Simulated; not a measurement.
RuNH2 at 10 levels of theory: results, times and hardware

RuNH2 has 4 atoms, and is taken here as neutral and with spin multiplicity 2. A run at the CCSDT(Q)/def2-SVP level (55 basis functions) finished in 37 s, on one NVIDIA H100 GPU and 2 threads of an AMD EPYC 7R13 (Zen 3). Every run below took under five minutes.

Neighbour distances: Ru–N 1.87 Å, N–H 1.01 Å. Single points, computed with an electronic-structure code. Settings: def2-SVP (55 functions); core potential.

Method    Energy (hartree)  Correlation energy (hartree)  Wall time  Hardware                                            Notes
PBE       −150.65529        –                             40 s       1 thread, AMD EPYC 7R13 (Zen 3)                     unrestricted
r²SCAN    −150.70060        –                             83 s       1 thread, AMD EPYC 7R13 (Zen 3)                     unrestricted
HF        −149.60089        –                             11 s       1 thread, AMD EPYC 7R13 (Zen 3)                     unrestricted
B3LYP     −150.73085        –                             30 s       1 thread, AMD EPYC 7R13 (Zen 3)                     unrestricted
PBE0      −150.61670        –                             27 s       1 thread, AMD EPYC 7R13 (Zen 3)                     unrestricted
ωB97M-V   −150.57253        –                             97 s       1 thread, AMD EPYC 7R13 (Zen 3)                     unrestricted
B2PLYP    −150.42263        –                             24 s       1 thread, AMD EPYC 7R13 (Zen 3)                     5 frozen orbitals; unrestricted
RPA@PBE   −150.12578        −0.58135                      24 s       1 thread, AMD EPYC 7R13 (Zen 3)                     5 frozen orbitals; unrestricted
CCSD(T)   −149.96296        −0.39543                      1.9 min    1 thread, AMD EPYC 7R13 (Zen 3)                     5 frozen orbitals; restricted open-shell
CCSDT(Q)  −149.96686        −0.39932                      37 s       1 × NVIDIA H100 + 2 threads, AMD EPYC 7R13 (Zen 3)  5 frozen orbitals; restricted open-shell

No ratio to PBE is drawn for the higher levels, because of different hardware or settings or searches for a lower state. ⟨S²⟩ of the unrestricted determinant reaches 1.78, against 0.75 for a pure spin state. CCSDT(Q) lies 3.90 millihartree below CCSD(T). The T1 diagnostic reaches 0.074, so coupled cluster is less dependable here than usual.

The CCSDT(Q) run was launched with:
    dft run in.yaml --threads 2 --pin off --events-out ev --progress --plain --max-ram 24576MiB --backend cuda --devices 0, --max-vram 18GiB

Times are wall-clock times, each measured once on a host shared with other jobs, which makes it rough. Other jobs may have used the GPU too. The times of the program are those of a development build of December 2026. Unless noted, its times include a search for a lower state from other starts. The results hold for the settings shown, and need not be converged.
